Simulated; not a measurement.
The cost of calculations on NbO3

NbO3 has 4 atoms, and is taken here with a charge of −1 and with spin multiplicity 1. A run at the CCSD(T)/def2-TZVPPD level (176 basis functions) took 68 s, on 4 threads of an Arm Neoverse V1, building on an earlier run. Every run below took under five minutes.

Neighbour distances: Nb–O 1.72 to 1.95 Å, O–O 1.45 Å. Single points, computed with an electronic-structure code. Settings: no search from other starts. Each one ran with 4 threads of an Arm Neoverse V1.

Method        Basis                        Energy (hartree)  Correlation energy (hartree)  HOMO–LUMO gap (eV)  Wall time  Notes
LDA           def2-TZVPD (160 functions)   −281.10830        –                             0.27                0.65 s     core potential; started from an earlier run
revPBE-D4     def2-TZVPD (160 functions)   −282.78821        –                             0.35                1.1 s      core potential; started from an earlier run
r²SCAN-D4     def2-TZVPD (160 functions)   −282.70422        –                             0.53                2.5 s      core potential; started from an earlier run
HF            STO-3G (42 functions)        −3937.41466       –                             9.64                0.20 s
CAM-B3LYP-D4  def2-TZVPD (160 functions)   −282.65632        –                             4.21                1.8 s      core potential; started from an earlier run
HSE06-D4      def2-TZVPD (160 functions)   −282.50979        –                             1.23                1.5 s      core potential; started from an earlier run
PBE0-D4       def2-TZVPD (160 functions)   −282.51992        –                             1.99                1.5 s      core potential; started from an earlier run
MP2           def2-TZVPD (160 functions)   −282.16023        −1.16013                      –                   3.0 s      3 frozen orbitals; core potential; started from an earlier run
RPA@PBE       def2-TZVPD (160 functions)   −282.58899        −1.67251                      –                   4.5 s      3 frozen orbitals; core potential; started from an earlier run
CCSD(T)       def2-TZVPPD (176 functions)  −282.24991        −1.24407                      –                   68 s       3 frozen orbitals; core potential; started from an earlier run

No ratio to LDA/def2-TZVPD is drawn for the higher levels, because of different settings or a start from an earlier run. The highest filled level lies above zero in at least one run, where the extra charge is then held only by the finite basis. The T1 diagnostic reaches 0.057, so coupled cluster is less dependable here than usual.

The CCSD(T)/def2-TZVPPD run was launched with:
    dft run in.yaml --threads 4 --pin off --events-out ev --progress --plain --max-ram 3916MiB

Each time is the wall time of a single run on a shared host, where other jobs can slow it. The program was a development build of December 2026, and later builds may differ in speed. Results belong to these settings; their convergence is not shown here.
